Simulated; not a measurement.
# Timings for CH4FOSn: LDA, CCSD(T) and more

CH4FOSn (SMILES [CH3][SnH]([O])[F]) has 8 atoms, and is taken here as neutral and with spin multiplicity 2. A run at the CCSD(T)/def2-TZVPP level (199 basis functions) finished in 2.2 min, on 4 threads of an AMD EPYC 9R45 (Zen 5).

Neighbour distances include: Sn–F 1.92 Å, Sn–O 1.98 Å, Sn–C 2.12 Å, Sn–H 1.70 Å. Single points, run with an electronic-structure code. Settings: unrestricted; core potential. Each run used 4 threads of an AMD EPYC 9R45 (Zen 5).

| Method | Basis | Energy (hartree) | Correlation energy (hartree) | Dipole (D) | Wall time | Notes |
| --- | --- | --- | --- | --- | --- | --- |
| LDA | def2-TZVPP (199 functions) | −428.02257 | – | – | 1.4 s |  |
| revPBE-D4 | def2-TZVPP (199 functions) | −429.92594 | – | – | 2.6 s |  |
| B97M-V | def2-TZVPP (199 functions) | −429.88349 | – | – | 10 s |  |
| r²SCAN-D4 | def2-TZVPP (199 functions) | −429.91907 | – | 3.77 | 6.0 s | also forces |
| HSE06-D4 | def2-TZVPP (199 functions) | −429.70750 | – | – | 4.3 s |  |
| PBE0-D4 | def2-TZVPP (199 functions) | −429.71950 | – | – | 4.2 s |  |
| ωB97X-V | def2-TZVPP (199 functions) | −429.84720 | – | – | 11 s |  |
| B2PLYP | def2-TZVPP (199 functions) | −429.58783 | – | – | 9.5 s | 7 frozen orbitals |
| MP2 | def2-QZVPP (373 functions) | −429.15681 | −1.20657 | – | 28 s | 7 frozen orbitals |
| RPA@PBE | def2-TZVPP (199 functions) | −429.33076 | −1.46806 | – | 4.4 s | 7 frozen orbitals |
| CCSD(T) | def2-TZVPP (199 functions) | −428.92976 | −0.99291 | – | 2.2 min | 7 frozen orbitals |

No ratio to LDA/def2-TZVPP is drawn for the higher levels, because of different settings or searches for a lower state.

The CCSD(T)/def2-TZVPP run was launched with `dft run in.yaml --threads 4 --pin off --events-out ev --progress --plain --max-ram 10444MiB`.

Each time is the wall time of a single run on a host shared with other jobs, which makes it rough. The program was a development build of December 2026, and later builds may differ in speed. Unless noted, its times include a search for a lower state from other starts. Results belong to these settings; their convergence is not shown here.
